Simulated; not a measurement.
# Timings for C9H17N2NbO: PBE, RPA@PBE and more

C9H17N2NbO has 30 atoms, and is taken here as neutral and with spin multiplicity 1. A run at the RPA@PBE/def2-SVP level (284 basis functions) took 26 s, on 4 threads of an Arm Neoverse V2, building on an earlier run. Every run below took under a minute.

Neighbour distances include: Nb–O 1.72 Å, Nb–N 2.01 Å, Nb–C 2.50 to 2.60 Å, C–N 1.44 to 1.45 Å. Single points, run with an electronic-structure code. Settings: no search from other starts; core potential. Each one ran with 4 threads of an Arm Neoverse V2.

| Method | Basis | Energy (hartree) | Correlation energy (hartree) | HOMO–LUMO gap (eV) | Dipole (D) | Wall time | Notes |
| --- | --- | --- | --- | --- | --- | --- | --- |
| PBE-D4 | def2-SVP (284 functions) | −594.00408 | – | 3.15 | – | 7.5 s | started from an earlier run |
| r²SCAN-D4 | def2-TZVP (514 functions) | −594.96822 | – | 3.43 | – | 28 s | started from an earlier run |
| B3LYP-D4 | def2-mTZVP (317 functions) | −595.46993 | – | – | 2.68 | 21 s | scalar-relativistic; also forces |
| PBE0-D4 | def2-SVP (284 functions) | −594.00834 | – | 5.07 | – | 14 s | started from an earlier run |
| MP2 | def2-SVP (284 functions) | −592.66260 | −2.17055 | – | – | 14 s | 12 frozen orbitals; started from an earlier run |
| RPA@PBE | def2-SVP (284 functions) | −593.69868 | −3.33419 | – | – | 26 s | 12 frozen orbitals; started from an earlier run |

No ratio to PBE-D4/def2-SVP is drawn for the higher levels, because of different settings or a start from an earlier run.

The RPA@PBE/def2-SVP run was launched with `dft run in.yaml --threads 4 --pin off --events-out ev --progress --plain --max-ram 6963MiB`.

Times are wall-clock times, each measured once on a shared host, where other jobs can slow it. The times of the program are those of a development build of December 2026. Results belong to these settings; their convergence is not shown here.
